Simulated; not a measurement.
# How long does CCSD(T) take for C5H8ClNO?

C5H8ClNO (SMILES CC=NC(=O)CCCl) has 16 atoms, and is taken here as neutral and with spin multiplicity 1. A run at the CCSD(T)/def2-SVP level (156 basis functions) took 2.0 min, on 2 threads of an Arm Neoverse V1. Every run below took under five minutes.

Neighbour distances include: C–Cl 1.79 Å, C–O 1.21 Å, C–N 1.27 to 1.38 Å, C–C 1.49 to 1.52 Å. Single points, computed with an electronic-structure code. Each one ran with 2 threads of an Arm Neoverse V1.
- MP2 (def2-TZVPP, 371 functions; 12 frozen orbitals): 27 s; energy −784.38270 hartree, correlation energy −1.44309 hartree
- CCSD(T) (def2-SVP, 156 functions; 12 frozen orbitals): 2.0 min; energy −783.67560 hartree, correlation energy −1.26373 hartree

No ratio is drawn from the two times, since the runs differ in settings.

Another geometry was used too. Neighbour distances include: C–Cl 1.79 Å, C–O 1.21 Å, C–N 1.25 to 1.35 Å, C–C 1.48 to 1.53 Å. Single point, computed with an electronic-structure code. Settings: def2-SVP (156 functions); no search from other starts. r²SCAN-D4 took 4.5 s on 2 threads of an Arm Neoverse V1. Result: energy −784.91329 hartree, HOMO–LUMO gap 4.37 eV.

The CCSD(T)/def2-SVP run was launched with `dft run input.yaml --threads 2 --pin off --max-ram 5220MiB --events-out events.jsonl --progress --plain --runs-dir runs`.

Each time is the wall time of a single run on a shared host, where other jobs can slow it. The times of the program are those of a development build of December 2026. Unless noted, its times include a search for a lower state from other starts. The results hold for the settings shown, and need not be converged.
